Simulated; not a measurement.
# How long does PBE0 take for Ca5Si3?

Ca5Si3 has 8 atoms, and is taken here as neutral and with spin multiplicity 1. A run at the PBE0-D4/def2-TZVP level (291 basis functions) needed 14 s, on 6 threads of an Intel Xeon at 2.7 GHz. Every run below took under a minute.

Neighbour distances: Ca–Ca 3.45 to 3.77 Å, Ca–Si 2.79 to 3.00 Å, Si–Si 2.48 to 2.57 Å. Single points, computed with an electronic-structure code. Settings: def2-TZVP (291 functions); no search from other starts. Hardware for each run: 6 threads of an Intel Xeon at 2.7 GHz.
- PBE-D4 (started from an earlier run): 6.5 s; energy −4254.98969 hartree, HOMO–LUMO gap 0.37 eV
- B97M-V (started from an earlier run): 20 s; energy −4255.43415 hartree, HOMO–LUMO gap 0.36 eV
- PBE0-D4: 14 s; energy −4255.26812 hartree, HOMO–LUMO gap 1.17 eV

No ratio to PBE-D4 is drawn for B97M-V or PBE0-D4, because of different settings or a start from an earlier run.

The PBE0-D4 run was launched with `dft run in.yaml --threads 6 --pin off --events-out ev --progress --plain --max-ram 7833MiB`.

Times are wall-clock times, each measured once on a host shared with other jobs, which makes it rough. The program was a development build of December 2026, and later builds may differ in speed. The results hold for the settings shown, and need not be converged.
